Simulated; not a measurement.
P2N3: results and run times by method

P2N3 (SMILES [N]1N=PP=N1) has 5 atoms, and is taken here as neutral and with spin multiplicity 2. A run at the MP2/def2-QZVPPD level (328 basis functions) needed 8.4 min, on 4 threads of an AMD EPYC (Zen 3).

Neighbour distances: P–P 2.12 Å, P–N 1.71 Å, N–N 1.24 Å. Single points, run with an electronic-structure code. Settings: unrestricted. Each run used 4 threads of an AMD EPYC (Zen 3).

Method     Basis                        Energy (hartree)  Correlation energy (hartree)  Wall time  Notes
LDA        def2-TZVPPD                  −843.18325        –                             41 s
PBE-D4     def2-TZVPPD                  −846.49858        –                             79 s
r²SCAN-D4  def2-TZVPPD                  −846.83276        –                             72 s
B3LYP-D4   def2-TZVPPD                  −847.00063        –                             32 s
PBE0-D4    def2-SVPD (108 functions)    −846.11182        –                             11 s
ωB97M-V    def2-TZVPPD                  −846.87962        –                             72 s
B2PLYP     def2-TZVPPD                  −846.60175        –                             70 s       13 frozen orbitals
MP2        def2-QZVPPD (328 functions)  −845.73287        −0.91207                      8.4 min    13 frozen orbitals
CCSD(T)    def2-TZVPPD                  −845.72880        −0.93371                      12 min     13 frozen orbitals

No ratio to PBE-D4/def2-TZVPPD is drawn for the higher levels, because of different settings or searches for a lower state. ⟨S²⟩ of the unrestricted determinant reaches 1.08, against 0.75 for a pure spin state. The T1 diagnostic reaches 0.048, so coupled cluster is less dependable here than usual.

The MP2/def2-QZVPPD run was launched with:
    dft run input.yaml --threads 4 --pin off --max-ram 10240MiB --backend cpu --events-out ev --progress --plain --runs-dir out

Each time is the wall time of a single run on a host shared with other jobs, which makes it rough. The program was a development build of December 2026, and later builds may differ in speed. Unless noted, its times include a search for a lower state from other starts. Results belong to these settings; their convergence is not shown here.
